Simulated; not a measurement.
# How long does r²SCAN take for CH5AlSSi?

CH5AlSSi (SMILES C[Si]1=[S+][AlH2-]1) has 9 atoms, and is taken here as neutral and with spin multiplicity 1. A run at the r²SCAN-D4/def2-SVP level (93 basis functions) needed 4.8 s, on 2 threads of an Intel Xeon at 2.5 GHz (Skylake/Cascade Lake).

Neighbour distances include: Si–S 2.17 Å, Al–S 2.27 Å, Al–Si 2.48 Å, Si–C 1.92 Å. Single points, run with an electronic-structure code. Hardware for each run: 2 threads of an Intel Xeon at 2.5 GHz (Skylake/Cascade Lake).
- r²SCAN-D4 (def2-SVP, 93 functions; no search from other starts): 4.8 s; energy −970.82159 hartree
- HF (STO-3G, 37 functions): 1.4 s; energy −958.09903 hartree

No ratio is drawn from the two times, since the runs differ in settings.

The r²SCAN-D4/def2-SVP run was launched with `dft run input.yaml --threads 2 --pin off --max-ram 4350MiB --events-out events.jsonl --progress --plain --runs-dir runs`.

Each time is the wall time of a single run on a shared host, where other jobs can slow it. The program was a development build of December 2026, and later builds may differ in speed. Unless noted, its times include a search for a lower state from other starts. Results belong to these settings; their convergence is not shown here.
